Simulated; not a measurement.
# The cost of calculations on GaHSeS

GaHSeS (SMILES [S]1[GaH][Se]1) has 4 atoms, and is taken here as neutral and with spin multiplicity 1. A run at the CCSD(T)/def2-TZVPP level (152 basis functions) needed 82 s, on 2 threads of an AMD EPYC. Every run below took under five minutes.

Neighbour distances: Ga–Se 2.29 Å, Se–S 2.35 Å, Ga–S 2.17 Å, Ga–H 1.53 Å. Single points, run with an electronic-structure code. Settings: def2-TZVPP (152 functions). Hardware for each run: 2 threads of an AMD EPYC.

| Method | Energy (hartree) | Correlation energy (hartree) | HOMO–LUMO gap (eV) | Wall time | Notes |
| --- | --- | --- | --- | --- | --- |
| PBE-D4 | −4724.44161 | – | – | 4.3 s |  |
| r²SCAN-D4 | −4725.20813 | – | – | 9.1 s |  |
| B3LYP-D4 | −4725.36150 | – | – | 7.0 s |  |
| PBE0-D4 | −4724.58412 | – | 4.16 | 7.5 s |  |
| ωB97M-V | −4724.99387 | – | – | 20 s |  |
| CCSD(T) | −4721.95715 | −0.70215 | – | 82 s | 23 frozen orbitals |

At the same numerical settings on the same kind of machine, r²SCAN-D4 took about 2.1 times as long as PBE-D4, ωB97M-V about 4.5 times and CCSD(T) about 19 times.

The CCSD(T) run was launched with `dft run in.yaml --threads 2 --pin off --events-out ev --progress --plain --max-ram 4352MiB`.

Times are wall-clock times, each measured once on a shared host, where other jobs can slow it. The times of the program are those of a development build of December 2026. Unless noted, its times include a search for a lower state from other starts. The results hold for the settings shown, and need not be converged.
